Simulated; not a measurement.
Timings for CH3BF2: PBE, CCSD(T) and more

CH3BF2 has 7 atoms, and is taken here with a charge of +1 and with spin multiplicity 2. A run at the CCSD(T)/def2-TZVPP level (166 basis functions) took 2.7 min, on 2 threads of an Arm Neoverse V1. Every run below took under five minutes.

Neighbour distances include: C–F 1.38 Å, B–F 1.32 Å, B–C 1.56 Å, C–H 1.10 Å. Single points, computed with an electronic-structure code. Settings: unrestricted. Hardware for each run: 2 threads of an Arm Neoverse V1.

Method     Basis                       Energy (hartree)  Correlation energy (hartree)  Wall time  Notes
PBE-D4     def2-TZVPP (166 functions)  −263.90571        –                             3.7 s
r²SCAN-D4  def2-TZVPP (166 functions)  −264.05909        –                             6.5 s
B3LYP-D4   def2-TZVPP (166 functions)  −264.18647        –                             4.2 s
PBE0-D4    def2-TZVPP (166 functions)  −263.89858        –                             3.9 s
ωB97M-V    def2-TZVPP (166 functions)  −264.08301        –                             15 s
B2PLYP     def2-TZVPP (166 functions)  −264.00130        –                             6.5 s      4 frozen orbitals
MP2        def2-QZVPP (318 functions)  −263.73052        −0.81675                      27 s       4 frozen orbitals
CCSD(T)    def2-TZVPP (166 functions)  −263.70403        −0.80227                      2.7 min    4 frozen orbitals

No ratio to PBE-D4/def2-TZVPP is drawn for the higher levels, because of different settings or searches for a lower state.

The CCSD(T)/def2-TZVPP run was launched with:
    dft run in.yaml --threads 2 --pin off --events-out ev --progress --plain --max-ram 4352MiB

Each time is the wall time of a single run on a shared host, where other jobs can slow it. The times of the program are those of a development build of December 2026. Unless noted, its times include a search for a lower state from other starts. The results hold for the settings shown, and need not be converged.
